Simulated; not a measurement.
# C3H4OSi at 11 levels of theory: results, times and hardware

C3H4OSi (SMILES C=C=C1O[SiH2]1) has 9 atoms, and is taken here as neutral and with spin multiplicity 1. A run at the CCSD(T)/def2-TZVPP level (222 basis functions) needed 96 s, on 2 threads of an Arm Neoverse V2. Every run below took under five minutes.

Neighbour distances include: Si–O 1.68 Å, Si–C 1.78 Å, C–O 1.43 Å, C–C 1.29 to 1.30 Å. Single points, computed with an electronic-structure code. Hardware for each run: 2 threads of an Arm Neoverse V2.

| Method | Basis | Energy (hartree) | Correlation energy (hartree) | HOMO–LUMO gap (eV) | Dipole (D) | Wall time | Notes |
| --- | --- | --- | --- | --- | --- | --- | --- |
| BLYP-D4 | def2-TZVPP (222 functions) | −481.39606 | – | 3.67 | – | 2.0 s |  |
| revPBE-D4 | def2-TZVPP (222 functions) | −481.34297 | – | 3.71 | – | 2.1 s |  |
| B97M-V | def2-TZVPP (222 functions) | −481.34217 | – | 4.12 | – | 11 s |  |
| r²SCAN-D4 | def2-TZVPP (222 functions) | −481.30242 | – | 4.14 | 1.89 | 5.5 s | also forces |
| HSE06-D4 | def2-TZVPP (222 functions) | −481.07352 | – | 4.96 | – | 3.2 s |  |
| PBE0-D4 | def2-TZVPP (222 functions) | −481.09004 | – | 5.74 | – | 3.0 s |  |
| r²SCANh-D4 | def2-TZVPP (222 functions) | −481.28747 | – | 4.90 | – | 5.5 s |  |
| PBE-QIDH | def2-TZVPP (222 functions) | −480.96143 | – | – | – | 6.0 s | 9 frozen orbitals |
| MP2 | def2-QZVPP (418 functions) | −480.59959 | −0.86991 | – | – | 24 s | 9 frozen orbitals |
| RPA@PBE | def2-TZVPP (222 functions) | −480.96826 | −1.31916 | – | – | 6.0 s | 9 frozen orbitals |
| CCSD(T) | def2-TZVPP (222 functions) | −480.59377 | −0.88182 | – | – | 96 s | 9 frozen orbitals |

At the same numerical settings on the same kind of machine, PBE-QIDH/def2-TZVPP took about 2.9 times as long as BLYP-D4/def2-TZVPP, RPA@PBE/def2-TZVPP about 2.9 times and CCSD(T)/def2-TZVPP about 47 times. No ratio to BLYP-D4/def2-TZVPP is drawn for r²SCAN-D4/def2-TZVPP or MP2/def2-QZVPP, since the runs differ in settings.

The CCSD(T)/def2-TZVPP run was launched with `dft run in.yaml --threads 2 --pin off --events-out ev --progress --plain --max-ram 4352MiB`.

Times are wall-clock times, each measured once on a host shared with other jobs, which makes it rough. The program was a development build of December 2026, and later builds may differ in speed. Unless noted, its times include a search for a lower state from other starts. Results belong to these settings; their convergence is not shown here.
